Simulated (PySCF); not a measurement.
# How long does PBE0 take for C6H13N?

C6H13N (SMILES CN(C)CC1CC1) has 20 atoms, and is taken here as neutral and with spin multiplicity 1. An NMR calculation at the PBE0/pcSseg-1 level (184 basis functions) took 25 s in PySCF, on 1 thread of an Arm Neoverse V1. Every run below took under five minutes.

Neighbour distances: C–N 1.45 Å, C–C 1.50 to 1.51 Å, C–H 1.08 to 1.11 Å. NMR calculations with field gradients, computed with PySCF 2.14.0 (with in-house routines). Settings: density fitting. Each one ran with 1 thread of an Arm Neoverse V1.

| Method | Basis | Mean C shielding (ppm) | Mean H shielding (ppm) | HOMO–LUMO gap (eV) | Wall time |
| --- | --- | --- | --- | --- | --- |
| CAM-B3LYP | ANO-RCC-VDZP (163 functions) | 159.6 | 30.30 | 8.59 | 99 s |
| PBE0 | pcSseg-1 (184 functions) | 155.6 | 30.23 | 7.73 | 25 s |
| ωB97X | pcSseg-1 (184 functions) | 158.8 | 30.33 | 12.10 | 34 s |

No ratio to CAM-B3LYP/ANO-RCC-VDZP is drawn for PBE0/pcSseg-1 or ωB97X/pcSseg-1, since the runs differ in settings.

Each time is the wall time of a single run on a host shared with other jobs, which makes it rough. Results belong to these settings; their convergence is not shown here.
